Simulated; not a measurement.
# The cost of calculations on ReSe2

ReSe2 has 3 atoms, and is taken here with a charge of +1 and with spin multiplicity 5, which need not be its ground state. A run at the RPA@PBE/def2-TZVP level (136 basis functions) needed 4.2 s, on 4 threads of an Arm Neoverse V2, building on an earlier run.

Neighbour distances: Re–Se 2.26 Å. Single points, computed with an electronic-structure code. Settings: def2-TZVP (136 functions); unrestricted; no search from other starts; core potential; started from an earlier run. Each run used 4 threads of an Arm Neoverse V2.

| Method | Energy (hartree) | Correlation energy (hartree) | Wall time | Notes |
| --- | --- | --- | --- | --- |
| PBE-D4 | −4880.44515 | – | 2.6 s |  |
| revPBE-D4 | −4880.80837 | – | 2.8 s |  |
| r²SCAN-D4 | −4881.12893 | – | 7.0 s |  |
| LC-ωPBE | −4880.41161 | – | 15 s |  |
| PBE0-D4 | −4880.52442 | – | 6.0 s |  |
| ωB97X-V | −4880.58120 | – | 18 s |  |
| RPA@PBE | −4878.14371 | −1.26853 | 4.2 s | 18 frozen orbitals |

No ratio to PBE-D4 is drawn for the higher levels, because of a start from an earlier run. ⟨S²⟩ of the unrestricted determinant reaches 6.30, against 6.00 for a pure spin state.

The RPA@PBE run was launched with `dft run in.yaml --threads 4 --pin off --events-out ev --progress --plain --max-ram 3916MiB`.

Each time is the wall time of a single run on a host shared with other jobs, which makes it rough. The times of the program are those of a development build of December 2026. Results belong to these settings; their convergence is not shown here.
